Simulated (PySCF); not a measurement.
The cost of calculations on C5H8O2S

C5H8O2S (SMILES CS(=O)(=O)C1=CCC1) has 16 atoms, and is taken here as neutral and with spin multiplicity 1. An NMR calculation at the PBE0/cc-pVDZ level (156 basis functions) finished in 18 s in PySCF, on 1 thread of an Arm Neoverse V2. Every run below took under a minute.

Neighbour distances: S–O 1.44 Å, C–S 1.78 to 1.82 Å, C–C 1.33 to 1.55 Å, C–H 1.07 to 1.09 Å. NMR calculations, run with PySCF 2.14.0 (with in-house routines). Settings: density fitting. Each run used 1 thread of an Arm Neoverse V2.

Method  Basis                    Mean C shielding (ppm)  Mean H shielding (ppm)  HOMO–LUMO gap (eV)  Wall time
B3LYP   6-31G* (132 functions)   116.2                   29.62                   6.78                14 s
PBE0    cc-pVDZ (156 functions)  118.9                   28.74                   7.07                18 s

No cost ratio is given, since the runs differ in settings.

Each time is the wall time of a single run on a shared host, where other jobs can slow it. The results hold for the settings shown, and need not be converged.
